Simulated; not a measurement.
# The cost of calculations on C2H3Al

C2H3Al (SMILES C=[CH][Al]) has 6 atoms, and is taken here as neutral and with spin multiplicity 1. A run at the CCSD(T)/def2-TZVPP level (146 basis functions) needed 14 s, on 2 threads of an Intel Xeon at 2.5 GHz (Skylake/Cascade Lake). Every run below took under a minute.

Neighbour distances: Al–C 1.97 Å, C–C 1.34 Å, C–H 1.09 to 1.10 Å. Single points, computed with an electronic-structure code. Each one ran with 2 threads of an Intel Xeon at 2.5 GHz (Skylake/Cascade Lake).

| Method | Basis | Energy (hartree) | Correlation energy (hartree) | HOMO–LUMO gap (eV) | Dipole (D) | Wall time | Notes |
| --- | --- | --- | --- | --- | --- | --- | --- |
| PBE0 | def2-TZVPD (144 functions) | −320.20224 | – | 4.34 | 1.03 | 3.9 s | also forces |
| CCSD(T) | def2-TZVPP (146 functions) | −319.80703 | −0.42873 | – | – | 14 s | 7 frozen orbitals |

No cost ratio is given, since the runs differ in settings.

Another geometry was used too. Neighbour distances: Al–C 2.00 Å, C–C 1.34 Å, C–H 1.08 to 1.10 Å. Single point, computed with an electronic-structure code. Settings: def2-SVP (61 functions); no search from other starts. r²SCAN-D4 took 1.4 s on 2 threads of an Intel Xeon at 2.5 GHz (Skylake/Cascade Lake). Result: energy −320.16128 hartree.

The CCSD(T)/def2-TZVPP run was launched with `dft run input.yaml --threads 2 --pin off --max-ram 4350MiB --events-out events.jsonl --progress --plain --runs-dir runs`.

Times are wall-clock times, each measured once on a host shared with other jobs, which makes it rough. The times of the program are those of a development build of December 2026. Unless noted, its times include a search for a lower state from other starts. The results hold for the settings shown, and need not be converged.
